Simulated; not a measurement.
# How long does B3LYP take for AlNH5Cl?

AlNH5Cl has 8 atoms, and is taken here as neutral and with spin multiplicity 1. A geometry optimisation at the B3LYP/def2-SVP level (75 basis functions) needed 39 s, on 1 thread of an Arm Neoverse V2.

Neighbour distances at the start: Al–N 1.88 Å, Cl–H 1.34 Å, Al–H 1.58 Å, N–H 1.02 Å. No bond of normal length joins AlNH4 and HCl, which come within 2.25 Å. Geometry optimisation, computed with an electronic-structure code. Settings: def2-SVP (75 functions). B3LYP took 39 s on 1 thread of an Arm Neoverse V2. Result: energy −760.26021 hartree, dipole 6.03 D.

Neighbour distances at the start: Al–N 1.88 Å, Cl–H 1.34 Å, Al–H 1.59 Å, N–H 1.03 Å. No bond of normal length joins AlNH4 and HCl, which come within 2.25 Å. Geometry optimisation, computed with an electronic-structure code. Settings: def2-SVP (75 functions). PBE-D4 took 21 s on 1 thread of an AMD EPYC 7B13 (Zen 3). Result: energy −759.81518 hartree, dipole 5.94 D.

The B3LYP run was launched with `dft run input.yaml --threads 1 --pin off --max-ram 2048MiB --backend cpu --events-out ev --progress --plain --runs-dir out`.

Each time is the wall time of a single run on a host shared with other jobs, which makes it rough. The program was a development build of December 2026, and later builds may differ in speed. Unless noted, its times include a search for a lower state from other starts. Results belong to these settings; their convergence is not shown here.
